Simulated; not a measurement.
# What PBE and CCSD(T) cost for C2H6F4OZr

C2H6F4OZr has 14 atoms, and is taken here as neutral and with spin multiplicity 1. A run at the CCSD(T)/def2-TZVPP level took 11 s, on one NVIDIA H100 GPU and 4 threads of an AMD EPYC 7R13 (Zen 3). Every run below took under a minute.

Neighbour distances: Zr–F 1.91 to 1.92 Å, Zr–O 2.35 Å, C–O 1.42 Å, C–H 1.10 Å. Single points, run with an electronic-structure code. Settings: def2-TZVPP; core potential.

| Method | Energy (hartree) | Dipole (D) | Wall time | Hardware | Notes |
| --- | --- | --- | --- | --- | --- |
| LDA | −598.14956 | 5.21 | 4.0 s | 8 threads, Intel Xeon Platinum 8175M (Skylake) | also forces |
| PBE-D4 | −601.53474 | 5.11 | 5.4 s | 8 threads, Intel Xeon Platinum 8175M (Skylake) | also forces |
| B97M-V | −601.92560 | 5.19 | 18 s | 8 threads, Intel Xeon Platinum 8175M (Skylake) | also forces |
| r²SCAN-D4 | −601.86258 | 5.24 | 8.5 s | 8 threads, Intel Xeon Platinum 8175M (Skylake) | also forces |
| B3LYP-D4 | −602.12162 | 5.34 | 11 s | 8 threads, Intel Xeon Platinum 8175M (Skylake) | also forces |
| PBE0-D4 | −601.51034 | 5.33 | 11 s | 8 threads, Intel Xeon Platinum 8175M (Skylake) | also forces |
| ωB97M-V | −601.83320 | 5.37 | 22 s | 8 threads, Intel Xeon Platinum 8175M (Skylake) | also forces |
| B2PLYP | −601.66748 | – | 14 s | 8 threads, Intel Xeon Platinum 8175M (Skylake) |  |
| MP2 | −600.93500 | – | 11 s | 8 threads, Intel Xeon Platinum 8175M (Skylake) |  |
| CCSD(T) | −601.02257 | – | 11 s | 1 × NVIDIA H100 + 4 threads, AMD EPYC 7R13 (Zen 3) |  |

On like hardware and at like settings, r²SCAN-D4 took about 1.6 times as long as PBE-D4, and ωB97M-V about 4.0 times. No ratio to PBE-D4 is drawn for B2PLYP, MP2 or CCSD(T), since the runs differ in hardware or settings.

The MP2 run was launched with `dft run input.yaml --threads 8 --pin off --max-ram 18432MiB --backend cpu --events-out ev --progress --plain --runs-dir out`.

Times are wall-clock times, each measured once on a shared host, where other jobs can slow it. Other jobs may have used the GPU too. The program was a development build of December 2026, and later builds may differ in speed. Unless noted, its times include a search for a lower state from other starts. Results belong to these settings; their convergence is not shown here.
